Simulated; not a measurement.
# The cost of calculations on C10H18NiO6

C10H18NiO6 has 35 atoms, and is taken here with a charge of −1 and with spin multiplicity 2. A run at the CAM-B3LYP-D4/def2-TZVP level (649 basis functions) needed 14 s, on one NVIDIA H100 GPU and 2 threads of an AMD EPYC 7R13 (Zen 3), building on an earlier run.

Neighbour distances include: Ni–O 1.97 to 2.26 Å, C–O 1.27 to 1.28 Å, C–C 1.41 to 1.52 Å, O–H 0.98 to 0.99 Å. Single points, run with an electronic-structure code. Settings: def2-TZVP (649 functions); unrestricted; no search from other starts; density fitting; started from an earlier run. Each run used one NVIDIA H100 GPU and 2 threads of an AMD EPYC 7R13 (Zen 3).

| Method | Energy (hartree) | Wall time |
| --- | --- | --- |
| PBE-D4 | −2350.88032 | 7.5 s |
| r²SCAN-D4 | −2351.63073 | 11 s |
| CAM-B3LYP-D4 | −2351.81350 | 14 s |
| r²SCAN0-D4 | −2351.45490 | 17 s |
| r²SCANh-D4 | −2351.55664 | 14 s |

No ratio to PBE-D4 is drawn for the higher levels, because of a start from an earlier run. The highest filled level lies above zero in at least one run, where the extra charge is then held only by the finite basis. ⟨S²⟩ of the unrestricted determinant reaches 1.76, against 0.75 for a pure spin state.

The CAM-B3LYP-D4 run was launched with `dft run in.yaml --threads 2 --pin off --events-out ev --progress --plain --max-ram 22528MiB --backend cuda --devices 0, --max-vram 18GiB`.

Each time is the wall time of a single run on a shared host, where other jobs can slow it. Other jobs may have used the GPU too. The times of the program are those of a development build of December 2026. Results belong to these settings; their convergence is not shown here.
